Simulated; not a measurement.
# C2H7Cl2NSi2: results and run times by method

C2H7Cl2NSi2 (SMILES C=CN([SiH2]Cl)[SiH2]Cl) has 14 atoms, and is taken here as neutral and with spin multiplicity 1. A run at the CCSD(T)/def2-TZVPP level (359 basis functions) took 11 s, on one NVIDIA H100 GPU and 2 threads of an AMD EPYC 7R13 (Zen 3).

Neighbour distances include: Si–Cl 2.05 Å, Si–N 1.73 to 1.74 Å, C–N 1.40 Å, C–C 1.33 Å. Single points, computed with an electronic-structure code. Hardware for each run: one NVIDIA H100 GPU and 2 threads of an AMD EPYC 7R13 (Zen 3).

| Method | Basis | Energy (hartree) | Correlation energy (hartree) | HOMO–LUMO gap (eV) | Dipole (D) | Wall time | Notes |
| --- | --- | --- | --- | --- | --- | --- | --- |
| PBE-D4 | def2-TZVPP (359 functions) | −1633.94798 | – | 4.94 | 1.60 | 4.8 s | also forces |
| r²SCAN-D4 | def2-TZVPP (359 functions) | −1634.60358 | – | 5.37 | 1.69 | 6.5 s | also forces |
| B3LYP-D4 | def2-TZVPP (359 functions) | −1634.89088 | – | 6.58 | 1.73 | 3.5 s | also forces |
| PBE0-D4 | def2-TZVPP (359 functions) | −1634.09463 | – | 7.02 | – | 2.2 s |  |
| ωB97X-V | def2-TZVPP (359 functions) | −1634.52521 | – | 11.43 | – | 3.5 s |  |
| B2PLYP | def2-TZVPP (359 functions) | −1634.17406 | – | – | – | 7.0 s | 23 frozen orbitals |
| MP2 | def2-QZVPP (661 functions) | −1632.65767 | −1.24449 | – | – | 7.0 s | 23 frozen orbitals |
| CCSD(T) | def2-TZVPP (359 functions) | −1632.64250 | −1.27945 | – | – | 11 s | 23 frozen orbitals |

No ratio to PBE-D4/def2-TZVPP is drawn for the higher levels, because of different settings or a GPU on a shared host.

The CCSD(T)/def2-TZVPP run was launched with `dft run in.yaml --threads 2 --pin off --events-out ev --progress --plain --max-ram 32768MiB --backend cuda --devices 0, --max-vram 18GiB`.

Times are wall-clock times, each measured once on a shared host, where other jobs can slow it. Other jobs may have used the GPU too. The program was a development build of December 2026, and later builds may differ in speed. Unless noted, its times include a search for a lower state from other starts. Results belong to these settings; their convergence is not shown here.
